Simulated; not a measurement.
# C7H9B: results and run times by method

C7H9B (SMILES C=CC1=CC=C(C)B1) has 17 atoms, and is taken here as neutral and with spin multiplicity 1. A run at the r²SCAN-D4/def2-SVP level (157 basis functions) needed 15 s, on 2 threads of an AMD EPYC (Zen 3). Every run below took under a minute.

Neighbour distances: C–C 1.33 to 1.49 Å, B–C 1.58 to 1.59 Å, C–H 1.08 to 1.09 Å, B–H 1.16 Å. Single points, run with an electronic-structure code. Hardware for each run: 2 threads of an AMD EPYC (Zen 3).

| Method | Basis | Energy (hartree) | HOMO–LUMO gap (eV) | Wall time | Notes |
| --- | --- | --- | --- | --- | --- |
| r²SCAN-D4 | def2-SVP (157 functions) | −296.52972 | 1.39 | 15 s | no search from other starts |
| HF | STO-3G (49 functions) | −291.34575 | – | 2.2 s |  |

No ratio is drawn from the two times, since the runs differ in settings.

The r²SCAN-D4/def2-SVP run was launched with `dft run input.yaml --threads 2 --pin off --max-ram 5220MiB --events-out events.jsonl --progress --plain --runs-dir runs`.

Times are wall-clock times, each measured once on a shared host, where other jobs can slow it. The times of the program are those of a development build of December 2026. Unless noted, its times include a search for a lower state from other starts. The results hold for the settings shown, and need not be converged.
